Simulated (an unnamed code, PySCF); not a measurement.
The cost of calculations on CH6Sn

CH6Sn has 8 atoms, and is taken here as neutral and with spin multiplicity 1. A run at the CCSD(T)/def2-TZVPP level (165 basis functions) finished in 34 s in the unnamed code, on 2 threads of an Arm Neoverse V2.

Neighbour distances: Sn–C 2.19 Å, Sn–H 1.78 Å, C–H 1.09 to 1.10 Å, H–H 0.76 Å. No bond of normal length joins CH4Sn and H2, which come within 2.42 Å. Single points, run with the unnamed code. Settings: core potential. Each run used 2 threads of an Arm Neoverse V2.

Method     Basis                       Energy (hartree)  Correlation energy (hartree)  HOMO–LUMO gap (eV)  Wall time  Notes
LDA        def2-TZVPP (165 functions)  −255.20234        –                             –                   0.80 s
PBE-D4     def2-TZVPP (165 functions)  −255.90624        –                             –                   1.4 s
B97M-V     def2-TZVPP (165 functions)  −255.97169        –                             –                   7.5 s
r²SCAN-D4  def2-TZVPP (165 functions)  −256.02292        –                             –                   3.1 s
B3LYP-D4   def2-TZVPP (165 functions)  −256.06779        –                             –                   1.9 s
PBE0-D4    def2-TZVPP (165 functions)  −255.92388        –                             4.25                1.9 s
ωB97M-V    def2-TZVPP (165 functions)  −255.87986        –                             –                   7.0 s
PBE-QIDH   def2-TZVPP (165 functions)  −255.71645        –                             –                   3.7 s      5 frozen orbitals
MP2        def2-QZVPP (319 functions)  −255.42542        −0.75915                      –                   10 s       5 frozen orbitals
RPA@PBE    def2-TZVPP (165 functions)  −255.48443        −0.85243                      –                   3.8 s      5 frozen orbitals
CCSD(T)    def2-TZVPP (165 functions)  −255.23563        −0.57371                      –                   34 s       5 frozen orbitals

At the same numerical settings on the same kind of machine, PBE-QIDH/def2-TZVPP took about 2.5 times as long as PBE-D4/def2-TZVPP, RPA@PBE/def2-TZVPP about 2.6 times and CCSD(T)/def2-TZVPP about 23 times. No ratio to PBE-D4/def2-TZVPP is drawn for MP2/def2-QZVPP, since the runs differ in settings.

Neighbour distances: Sn–C 2.19 Å, Sn–H 1.78 Å, C–H 1.09 to 1.10 Å, H–H 0.76 Å. No bond of normal length joins CH4Sn and H2, which come within 2.42 Å. The geometry comes from a search for a transition state. Single points, run with PySCF 2.14.0. Settings: def2-TZVPP (165 functions); density fitting; core potential. Hardware for each run: 2 threads of an Intel Xeon at 2.5 GHz (Skylake/Cascade Lake).

Method     Energy (hartree)  Correlation energy (hartree)  HOMO–LUMO gap (eV)  Dipole (D)  Notes
PBE-D4     −255.90631        –                             2.54                0.72
r²SCAN-D4  −256.02298        –                             2.93                0.77
ωB97M-V    −255.87993        –                             8.08                0.72
B2PLYP     −255.71744        –                             –                   –           5 frozen orbitals
CCSD(T)    −255.23555        −0.57367                      –                   –           5 frozen orbitals

The CCSD(T)/def2-TZVPP (unnamed code) run was launched with:
    dft run in.yaml --threads 2 --pin off --events-out ev --progress --plain --max-ram 4352MiB

Times are wall-clock times, each measured once on a shared host, where other jobs can slow it. The unnamed code was a development build of December 2026, and later builds may differ in speed. Unless noted, its times include a search for a lower state from other starts. Results belong to these settings; their convergence is not shown here.
